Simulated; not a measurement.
# Timings for C4H4BN3: r²SCAN, CCSD(T) and more

C4H4BN3 (SMILES Bn1nccc1C#N) has 12 atoms, and is taken here as neutral and with spin multiplicity 1. A run at the CCSD(T)/def2-SVP level (132 basis functions) took 21 s, on 2 threads of an Intel Xeon Platinum 8375C (Ice Lake). Every run below took under a minute.

Neighbour distances include: N–N 1.35 Å, C–N 1.16 to 1.39 Å, C–C 1.37 to 1.42 Å, B–N 1.43 Å. Single points, computed with an electronic-structure code. Each one ran with 2 threads of an Intel Xeon Platinum 8375C (Ice Lake).

| Method | Basis | Energy (hartree) | Correlation energy (hartree) | Wall time | Notes |
| --- | --- | --- | --- | --- | --- |
| MP2 | def2-TZVPP (304 functions) | −343.23425 | −1.30012 | 11 s | 8 frozen orbitals |
| CCSD(T) | def2-SVP (132 functions) | −342.69615 | −1.14944 | 21 s | 8 frozen orbitals |

No ratio is drawn from the two times, since the runs differ in settings.

Another geometry was used too. Neighbour distances include: N–N 1.34 Å, C–N 1.15 to 1.39 Å, C–C 1.37 to 1.41 Å, B–N 1.42 Å. Single point, computed with an electronic-structure code. Settings: def2-SVP (132 functions); no search from other starts. r²SCAN-D4 took 2.0 s on 2 threads of an Intel Xeon Platinum 8375C (Ice Lake). Result: energy −343.45322 hartree, HOMO–LUMO gap 4.08 eV.

The CCSD(T)/def2-SVP run was launched with `dft run input.yaml --threads 2 --pin off --max-ram 5220MiB --events-out events.jsonl --progress --plain --runs-dir runs`.

Each time is the wall time of a single run on a host shared with other jobs, which makes it rough. The times of the program are those of a development build of December 2026. Unless noted, its times include a search for a lower state from other starts. Results belong to these settings; their convergence is not shown here.
